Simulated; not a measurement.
# Timings for ZnGa11O17: PBE, HSE06 and more

The system is a supercell of composition ZnGa11O17 with a charge of +1 per cell. A run at the HSE06 level (29 atoms, 1×1×1 shifted k mesh) needed 29 s, on 8 threads of an Intel Xeon Platinum 8259CL (Cascade Lake). Every run below took under a minute.

Cell: 29 atoms, edges of 9.250, 5.877 and 6.416 Å, angles of 103.3°, 103.9° and 90°, 11.34 Å³ per atom. Single points with forces, computed with an electronic-structure code. Settings: no spin polarisation. Each one ran with 8 threads of an Intel Xeon Platinum 8259CL (Cascade Lake).
- LDA (plane waves to 420 eV with PAW (an earlier set); 1×1×1 shifted mesh): 3.4 s; gap 3.03 eV, largest force 0.401 eV/Å
- PBE (plane waves to 420 eV with PAW (an earlier set); 2×2×2 shifted mesh): 7.1 s; gap 2.66 eV, largest force 0.049 eV/Å
- r²SCAN (plane waves to 500 eV with PAW (an earlier set); 1×1×1 shifted mesh): 5.6 s; gap 3.50 eV, largest force 0.244 eV/Å
- HSE06 (plane waves to 420 eV with PAW (an earlier set); 1×1×1 shifted mesh): 29 s; gap 4.81 eV, largest force 0.320 eV/Å

On like hardware and at like settings, HSE06 took about 8.4 times as long as LDA. No ratio to LDA is drawn for r²SCAN, since the runs differ in settings. From LDA to HSE06 the gap goes from 3.03 to 4.81 eV. At one k point in this cell, the results of HSE06 may be off.

The HSE06 run was launched with `dft run input.yaml --threads 8 --pin off --max-ram 18841MiB --backend cpu --events-out ev --progress --plain --runs-dir out`.

Times are wall-clock times, each measured once on a shared host, where other jobs can slow it. The program was a development build of December 2026, and later builds may differ in speed. Gaps lie between the cell's highest filled and lowest empty level on the k mesh. The 1×1×1 mesh is coarse, and a denser one would cost more. The results hold for the settings shown, and need not be converged.
